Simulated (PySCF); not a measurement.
# SiNH3Cl3 at 9 levels of theory: results, times and hardware

SiNH3Cl3 has 8 atoms, and is taken here as neutral and with spin multiplicity 2. A run at the CCSD(T)/def2-SVP level (101 basis functions) took 97 s in PySCF, on 8 threads of an Intel Xeon Platinum 8259CL (Cascade Lake). Every run below took under five minutes.

Neighbour distances: Si–Cl 2.03 to 2.04 Å, Si–H 1.55 Å, N–H 1.03 Å. No bond of normal length joins SiHCl3 and NH2, which come within 1.59 Å. The geometry comes from a search for a transition state. Single points, computed with PySCF 2.14.0. Settings: unrestricted; density fitting. Each one ran with 8 threads of an Intel Xeon Platinum 8259CL (Cascade Lake).

| Method | Basis | Energy (hartree) | Correlation energy (hartree) | Dipole (D) | Wall time | Notes |
| --- | --- | --- | --- | --- | --- | --- |
| PBE-D4 | def2-TZVPP (241 functions) | −1726.03321 | – | 1.31 | 23 s |  |
| SVWN5 | def2-TZVPP (241 functions) | −1720.74493 | – | 1.32 | 15 s |  |
| r²SCAN-D4 | def2-TZVPP (241 functions) | −1726.66353 | – | 1.45 | 43 s |  |
| B3LYP-D4 | def2-TZVPP (241 functions) | −1726.88085 | – | 1.46 | 26 s |  |
| PBE0-D4 | def2-TZVPP (241 functions) | −1726.17134 | – | 1.52 | 4.8 min |  |
| ωB97M-V | def2-TZVPP (241 functions) | −1726.68926 | – | 1.56 | 84 s |  |
| PBE-QIDH | def2-TZVPP (241 functions) | −1725.81860 | – | – | 2.6 min | 21 frozen orbitals |
| MP2 | def2-TZVPP (241 functions) | −1724.67152 | −0.88138 | – | 73 s | 21 frozen orbitals |
| CCSD(T) | def2-SVP (101 functions) | −1723.85935 | −0.72359 | – | 97 s | 21 frozen orbitals |

On like hardware and at like settings, ωB97M-V/def2-TZVPP took about 3.7 times as long as PBE-D4/def2-TZVPP, PBE-QIDH/def2-TZVPP about 6.8 times and MP2/def2-TZVPP about 3.2 times. No ratio to PBE-D4/def2-TZVPP is drawn for CCSD(T)/def2-SVP, since the runs differ in settings.

The CCSD(T)/def2-SVP run was launched with `python input.py`.

Each time is the wall time of a single run on a host shared with other jobs, which makes it rough. Results belong to these settings; their convergence is not shown here.
